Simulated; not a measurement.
# Timings for SiNH6S: PBE, CCSD(T) and more

SiNH6S has 9 atoms, and is taken here as neutral and with spin multiplicity 2. A run at the CCSD(T)/def2-TZVPP level (199 basis functions) needed 1.8 min, on 4 threads of an Arm Neoverse V1.

Neighbour distances: Si–N 1.72 Å, S–H 1.34 Å, Si–H 1.49 to 1.50 Å, N–H 1.01 Å. No bond of normal length joins H2S and SiNH4, which come within 2.84 Å. Single points, computed with an electronic-structure code. Settings: unrestricted. Hardware for each run: 4 threads of an Arm Neoverse V1.

| Method | Basis | Energy (hartree) | Correlation energy (hartree) | Wall time | Notes |
| --- | --- | --- | --- | --- | --- |
| LDA | def2-TZVPP (199 functions) | −743.02308 | – | 1.1 s |  |
| PBE-D4 | def2-TZVPP (199 functions) | −745.66851 | – | 2.0 s |  |
| B97M-V | def2-TZVPP (199 functions) | −745.87383 | – | 8.5 s |  |
| r²SCAN-D4 | def2-TZVPP (199 functions) | −745.97569 | – | 4.1 s |  |
| HF | STO-3G (29 functions) | −735.92325 | – | 0.10 s |  |
| B3LYP-D4 | def2-TZVPP (199 functions) | −746.11847 | – | 2.7 s |  |
| PBE0-D4 | def2-TZVPP (199 functions) | −745.73523 | – | 2.6 s |  |
| ωB97M-V | def2-TZVPP (199 functions) | −745.97559 | – | 8.0 s |  |
| PBE-QIDH | def2-TZVPP (199 functions) | −745.55113 | – | 3.7 s | 11 frozen orbitals |
| MP2 | def2-QZVPP (377 functions) | −745.02251 | −0.56291 | 14 s | 11 frozen orbitals |
| RPA@PBE | def2-TZVPP (199 functions) | −745.32619 | −0.93369 | 4.1 s | 11 frozen orbitals |
| CCSD(T) | def2-TZVPP (199 functions) | −745.03021 | −0.59455 | 1.8 min | 11 frozen orbitals |

No ratio to PBE-D4/def2-TZVPP is drawn for the higher levels, because of different settings or searches for a lower state.

The CCSD(T)/def2-TZVPP run was launched with `dft run in.yaml --threads 4 --pin off --events-out ev --progress --plain --max-ram 9574MiB`.

Each time is the wall time of a single run on a host shared with other jobs, which makes it rough. The program was a development build of December 2026, and later builds may differ in speed. Unless noted, its times include a search for a lower state from other starts. Results belong to these settings; their convergence is not shown here.
